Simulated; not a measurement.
# Li14 at 8 levels of theory: results, times and hardware

Li14 has 14 atoms, and is taken here with a charge of +1 and with spin multiplicity 2. A run at the CCSD(T)/def2-SVP level (126 basis functions) needed 53 s, on 4 threads of an Intel Xeon 6975P-C (Granite Rapids), building on an earlier run. Every run below took under a minute.

Neighbour distances: Li–Li 2.62 to 3.20 Å. Single points, computed with an electronic-structure code. Settings: unrestricted; no search from other starts; started from an earlier run. Hardware for each run: 4 threads of an Intel Xeon 6975P-C (Granite Rapids).

| Method | Basis | Energy (hartree) | Correlation energy (hartree) | Wall time | Notes |
| --- | --- | --- | --- | --- | --- |
| PBE | def2-TZVP (196 functions) | −104.86207 | – | 4.0 s | also forces |
| r²SCAN | def2-TZVP (196 functions) | −105.09495 | – | 16 s |  |
| HSE06 | def2-TZVP (196 functions) | −104.90242 | – | 6.0 s |  |
| PBE0 | def2-TZVP (196 functions) | −104.91656 | – | 7.5 s |  |
| ωB97X-V | def2-TZVP (196 functions) | −105.07183 | – | 34 s |  |
| B2PLYP | def2-TZVP (196 functions) | −105.02861 | – | 8.5 s | no frozen orbitals |
| MP2 | def2-TZVP (196 functions) | −104.73066 | −0.58021 | 4.4 s | no frozen orbitals |
| CCSD(T) | def2-SVP (126 functions) | −104.33995 | −0.28272 | 53 s | no frozen orbitals |

No ratio to PBE/def2-TZVP is drawn for the higher levels, since the runs differ in settings. ⟨S²⟩ of the unrestricted determinant reaches 2.68, against 0.75 for a pure spin state. The T1 diagnostic reaches 0.082, so coupled cluster is less dependable here than usual.

The CCSD(T)/def2-SVP run was launched with `dft run in.yaml --threads 4 --pin off --events-out ev --progress --plain --max-ram 4787MiB`.

Times are wall-clock times, each measured once on a shared host, where other jobs can slow it. The program was a development build of December 2026, and later builds may differ in speed. Results belong to these settings; their convergence is not shown here.
